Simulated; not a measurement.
What r²SCAN and CCSD(T) cost for C4H11PSSi

C4H11PSSi (SMILES C=CS[SiH](P)CC) has 18 atoms, and is taken here as neutral and with spin multiplicity 1. A run at the CCSD(T)/def2-SVP level (165 basis functions) needed 77 s, on 4 threads of an Arm Neoverse N1.

Neighbour distances include: Si–S 2.16 Å, Si–P 2.27 Å, C–S 1.77 Å, Si–C 1.88 Å. Single points, computed with an electronic-structure code. Each run used 4 threads of an Arm Neoverse N1.

Method   Basis                       Energy (hartree)  Correlation energy (hartree)  Wall time  Notes
MP2      def2-TZVPP (404 functions)  −1186.31917       −1.13588                      28 s       19 frozen orbitals
CCSD(T)  def2-SVP (165 functions)    −1185.68777       −1.03786                      77 s       19 frozen orbitals

No ratio is drawn from the two times, since the runs differ in settings.

Another geometry was used too. Neighbour distances include: Si–S 2.17 Å, Si–P 2.25 Å, C–S 1.76 Å, Si–C 1.91 Å. Single point, run with an electronic-structure code. Settings: def2-SVP (165 functions); no search from other starts. r²SCAN-D4 took 4.2 s on 4 threads of an Arm Neoverse N1. Result: energy −1187.47724 hartree.

The CCSD(T)/def2-SVP run was launched with:
    dft run input.yaml --threads 4 --pin off --max-ram 7830MiB --events-out events.jsonl --progress --plain --runs-dir runs

Each time is the wall time of a single run on a host shared with other jobs, which makes it rough. The times of the program are those of a development build of December 2026. Unless noted, its times include a search for a lower state from other starts. The results hold for the settings shown, and need not be converged.
